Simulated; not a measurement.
C33H30N2S6 at 2 levels of theory: results, times and hardware

C33H30N2S6 has 71 atoms, and is taken here with a charge of −1 and with spin multiplicity 2. A run at the PBE0-D4/def2-SVP level (748 basis functions) finished in 24 s, on one NVIDIA H100 GPU and 4 threads of an AMD EPYC 7R13 (Zen 3).

Neighbour distances: C–S 1.75 to 1.77 Å, C–N 1.18 to 1.45 Å, C–C 1.40 to 1.50 Å, C–H 1.10 to 1.12 Å. Single points, computed with an electronic-structure code. Settings: def2-SVP (748 functions); unrestricted; no search from other starts; density fitting. Each one ran with one NVIDIA H100 GPU and 4 threads of an AMD EPYC 7R13 (Zen 3).

Method   Energy (hartree)  Wall time  Notes
PBE-D4   −3769.90514       13 s       started from an earlier run
PBE0-D4  −3770.19623       24 s

No ratio is drawn from the two times, since the runs differ in settings.

The PBE0-D4 run was launched with:
    dft run in.yaml --threads 4 --pin off --events-out ev --progress --plain --max-ram 66560MiB --backend cuda --devices 0, --max-vram 37GiB

Each time is the wall time of a single run on a host shared with other jobs, which makes it rough. Other jobs may have used the GPU too. The program was a development build of December 2026, and later builds may differ in speed. Results belong to these settings; their convergence is not shown here.
